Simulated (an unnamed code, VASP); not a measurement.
The cost of calculations on Sn23O49

The system is a supercell of composition Sn23O49 with a charge of +1 per cell. A run at the HSE06 level (72 atoms, 1×1×1 shifted k mesh) took 4.8 min in the unnamed code, on one NVIDIA GB300 GPU and 8 threads of an Arm Neoverse V2.

Cell: 72 atoms, edges of 9.538, 9.538 and 9.636 Å, angles of 90°, 12.18 Å³ per atom. Single point with forces, populations and analysis of states, run with the unnamed code. Settings: plane waves to 420 eV with PAW; a 1×1×1 shifted k mesh; spin-polarised; symmetry off. HSE06 took 4.8 min on one NVIDIA GB300 GPU and 8 threads of an Arm Neoverse V2. Result: gap 0.78 eV, largest force 1.657 eV/Å, net moment 1.00 μB.

At one k point in this cell, the results of HSE06 may be off. The forces show that the atoms are well away from equilibrium.

The cell is the same as above. Single point with forces, stress and populations, computed with VASP 6.6.1. Settings: plane waves to 520 eV with PAW (O, Sn_d); a 1×1×1 shifted k mesh; spin-polarised; symmetry off. PBEsol result: largest force 0.498 eV/Å, net moment 0.94 μB.

The HSE06 run was launched with:
    dft run in.yaml --threads 8 --pin off --max-ram 118750MiB --runs-dir r --events-out ev --progress --plain --backend cuda --devices 0,

Times are wall-clock times, each measured once on a host shared with other jobs, which makes it rough. Other jobs may have used the GPU too. The times of the unnamed code are those of a development build of December 2026. With spin, its times can include a search for a lower state. Gaps lie between the cell's highest filled and lowest empty level on the k mesh. Some runs may not have reached the lowest state. The results hold for the settings shown, and need not be converged.
